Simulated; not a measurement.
The cost of calculations on C4H7ClSi

C4H7ClSi (SMILES Cl[SiH2]C1=CCC1) has 13 atoms, and is taken here as neutral and with spin multiplicity 1. A run at the CCSD(T)/def2-SVP level (127 basis functions) took 21 s, on 2 threads of an Intel Xeon Platinum 8375C (Ice Lake).

Neighbour distances include: Si–Cl 2.08 Å, Si–C 1.85 Å, C–C 1.36 to 1.56 Å, Si–H 1.49 Å. Single points, run with an electronic-structure code. Each one ran with 2 threads of an Intel Xeon Platinum 8375C (Ice Lake).

Method   Basis                       Energy (hartree)  Correlation energy (hartree)  Wall time  Notes
MP2      def2-TZVPP (306 functions)  −905.01979        −0.96086                      17 s       14 frozen orbitals
CCSD(T)  def2-SVP (127 functions)    −904.48564        −0.85756                      21 s       14 frozen orbitals

No ratio is drawn from the two times, since the runs differ in settings.

Another geometry was used too. Neighbour distances include: Si–Cl 2.02 Å, Si–C 1.87 Å, C–C 1.34 to 1.55 Å, Si–H 1.46 Å. Single point, run with an electronic-structure code. Settings: def2-SVP (127 functions); no search from other starts. r²SCAN-D4 took 3.6 s on 2 threads of an Intel Xeon Platinum 8375C (Ice Lake). Result: energy −905.82102 hartree.

The CCSD(T)/def2-SVP run was launched with:
    dft run input.yaml --threads 2 --pin off --max-ram 4350MiB --events-out events.jsonl --progress --plain --runs-dir runs

Each time is the wall time of a single run on a host shared with other jobs, which makes it rough. The times of the program are those of a development build of December 2026. Unless noted, its times include a search for a lower state from other starts. The results hold for the settings shown, and need not be converged.
